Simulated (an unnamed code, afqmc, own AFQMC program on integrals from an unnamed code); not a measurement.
# How long does CCSDT(Q) take for CH2Ge?

CH2Ge has 4 atoms, and is taken here with a charge of +1 and with spin multiplicity 2. A run at the CCSDT(Q)/cc-pVTZ level (101 basis functions) needed 24 s in the unnamed code, on one NVIDIA H100 GPU and 2 threads of an AMD EPYC 7R13 (Zen 3).

Neighbour distances: Ge–C 1.79 Å, C–H 1.09 Å. Single points, computed with the unnamed code.

| Method | Basis | Energy (hartree) | Correlation energy (hartree) | Wall time | Hardware | Notes |
| --- | --- | --- | --- | --- | --- | --- |
| LDA | cc-pVTZ (101 functions) | −2112.43032 | – | 7.0 s | 1 × NVIDIA H100 + 2 threads, AMD EPYC 7R13 (Zen 3) | unrestricted |
| PBE | cc-pVTZ (101 functions) | −2115.60900 | – | 5.5 s | 1 × NVIDIA H100 + 2 threads, AMD EPYC 7R13 (Zen 3) | unrestricted |
| r²SCAN | cc-pVTZ (101 functions) | −2115.94172 | – | 9.0 s | 1 thread, AMD EPYC 7R13 (Zen 3) | unrestricted |
| HF | cc-pVTZ (101 functions) | −2114.11999 | – | 8.5 s | 1 thread, AMD EPYC 7R13 (Zen 3) | unrestricted |
| B3LYP | cc-pVTZ (101 functions) | −2116.03175 | – | 9.0 s | 1 × NVIDIA H100 + 2 threads, AMD EPYC 7R13 (Zen 3) | unrestricted |
| PBE0 | cc-pVTZ (101 functions) | −2115.66732 | – | 5.5 s | 1 thread, AMD EPYC 7R13 (Zen 3) | unrestricted |
| ωB97M-V | cc-pVTZ (101 functions) | −2115.84773 | – | 16 s | 1 thread, AMD EPYC 7R13 (Zen 3) | unrestricted |
| B2PLYP | cc-pVTZ (101 functions) | −2115.53363 | – | 6.5 s | 1 × NVIDIA H100 + 2 threads, AMD EPYC 7R13 (Zen 3) | 15 frozen orbitals; unrestricted |
| MP2 | def2-QZVPP (206 functions) | −2114.34049 | −0.21488 | 48 s | 1 thread, AMD EPYC 9R14 (Zen 4) | 15 frozen orbitals; unrestricted |
| RPA@PBE | cc-pVTZ (101 functions) | −2114.48118 | −0.39023 | 13 s | 1 × NVIDIA H100 + 2 threads, AMD EPYC 7R13 (Zen 3) | 15 frozen orbitals; unrestricted |
| CCSD(T) | cc-pVTZ (101 functions) | −2114.35871 | −0.23869 | 27 s | 1 × NVIDIA H100 + 2 threads, AMD EPYC 7R13 (Zen 3) | 15 frozen orbitals; unrestricted; also forces |
| CCSD(T) | def2-QZVPP (206 functions) | −2114.37510 | −0.24949 | 20 s | 1 × NVIDIA H100 + 1 thread, AMD EPYC 7R13 (Zen 3) | 15 frozen orbitals; unrestricted |
| CCSDT(Q) | cc-pVTZ (101 functions) | −2114.35993 | −0.23991 | 24 s | 1 × NVIDIA H100 + 2 threads, AMD EPYC 7R13 (Zen 3) | 15 frozen orbitals; unrestricted |
| CCSDTQ | cc-pVDZ (51 functions) | −2114.23903 | −0.20504 | 24 s | 1 × NVIDIA H100 + 2 threads, AMD EPYC 7R13 (Zen 3) | 15 frozen orbitals; restricted open-shell |

No ratio to PBE/cc-pVTZ is drawn for the higher levels, because of different hardware or settings or searches for a lower state. CCSDT(Q)/cc-pVTZ lies 1.22 millihartree below CCSD(T)/cc-pVTZ.

The geometry is the same as above. Single points, computed with afqmc (an in-house AFQMC program). Settings: unrestricted; 9 correlated electrons; integrals made beforehand.

| Method | Basis | Energy (hartree) | Hardware | Notes |
| --- | --- | --- | --- | --- |
| AFQMC/CISD | cc-pVDZ (51 functions) | −2114.23851 | 1 thread, AMD EPYC 9R14 (Zen 4) | phaseless, with the CISD trial state; statistical error 0.33 millihartree |
| AFQMC/CISD | cc-pVTZ (101 functions) | −2114.35950 | 1 × NVIDIA H100 + 2 threads, AMD EPYC 7R13 (Zen 3) | phaseless, with the CISD trial state; statistical error 0.18 millihartree |

The CCSDT(Q)/cc-pVTZ run was launched with `dft run in.yaml --threads 2 --pin off --events-out ev --progress --plain --max-ram 24576MiB --backend cuda --devices 0, --max-vram 18GiB`.

Times are wall-clock times, each measured once on a shared host, where other jobs can slow it. Other jobs may have used the GPU too. The unnamed code was a development build of December 2026, and later builds may differ in speed. Unless noted, its times include a search for a lower state from other starts. The results hold for the settings shown, and need not be converged.
